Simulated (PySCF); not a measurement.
# C8H12O: results and run times by method

C8H12O (SMILES CCCC1=CCCC1=O) has 21 atoms, and is taken here as neutral and with spin multiplicity 1. A run at the PBE0/def2-SVP level (186 basis functions) finished in 17 s in PySCF, on 1 thread of an Arm Neoverse V1.

Neighbour distances: C–O 1.21 Å, C–C 1.34 to 1.53 Å, C–H 1.08 to 1.09 Å. Single points, computed with PySCF 2.14.0 (with in-house routines). Settings: density fitting. Hardware for each run: 1 thread of an Arm Neoverse V1.

| Method | Basis | Energy (hartree) | HOMO–LUMO gap (eV) | Dipole (D) | Wall time | Notes |
| --- | --- | --- | --- | --- | --- | --- |
| BHandHLYP | 6-311G** (234 functions) | −387.16171 | 8.35 | 4.75 | 27 s | continuum solvent, dichloromethane |
| PBE0 | def2-SVP (186 functions) | −386.56029 | 5.81 | 3.27 | 17 s |  |

No ratio is drawn from the two times, since the runs differ in settings.

Times are wall-clock times, each measured once on a host shared with other jobs, which makes it rough. The results hold for the settings shown, and need not be converged.
